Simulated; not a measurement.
# Si2H3S: results and run times by method

Si2H3S (SMILES [Si]#S[SiH3]) has 6 atoms, and is taken here as neutral and with spin multiplicity 2. A run at the CCSD(T)/def2-SVP level (69 basis functions) took 4.5 s, on 1 thread of an Arm Neoverse V2. Every run below took under a minute.

Neighbour distances: Si–S 2.14 to 2.19 Å, Si–H 1.48 to 1.49 Å. Single points, computed with an electronic-structure code. Settings: unrestricted. Each one ran with 1 thread of an Arm Neoverse V2.

| Method | Basis | Energy (hartree) | Correlation energy (hartree) | Dipole (D) | Wall time | Notes |
| --- | --- | --- | --- | --- | --- | --- |
| PBE0 | def2-TZVPD (159 functions) | −978.60327 | – | 0.94 | 17 s | also forces |
| MP2 | def2-TZVPP (168 functions) | −977.54658 | −0.37739 | – | 12 s | 15 frozen orbitals |
| CCSD(T) | def2-SVP (69 functions) | −977.17528 | −0.34929 | – | 4.5 s | 15 frozen orbitals |

No ratio to PBE0/def2-TZVPD is drawn for MP2/def2-TZVPP or CCSD(T)/def2-SVP, since the runs differ in settings.

Another geometry was used too. Neighbour distances: Si–S 2.13 to 2.22 Å, Si–H 1.45 to 1.46 Å. Single point, run with an electronic-structure code. Settings: def2-SVP (69 functions); unrestricted; no search from other starts. r²SCAN-D4 took 2.8 s on 1 thread of an Arm Neoverse V2. Result: energy −978.56349 hartree.

The CCSD(T)/def2-SVP run was launched with `dft run input.yaml --threads 1 --pin off --max-ram 2610MiB --events-out events.jsonl --progress --plain --runs-dir runs`.

Each time is the wall time of a single run on a host shared with other jobs, which makes it rough. The program was a development build of December 2026, and later builds may differ in speed. Unless noted, its times include a search for a lower state from other starts. The results hold for the settings shown, and need not be converged.
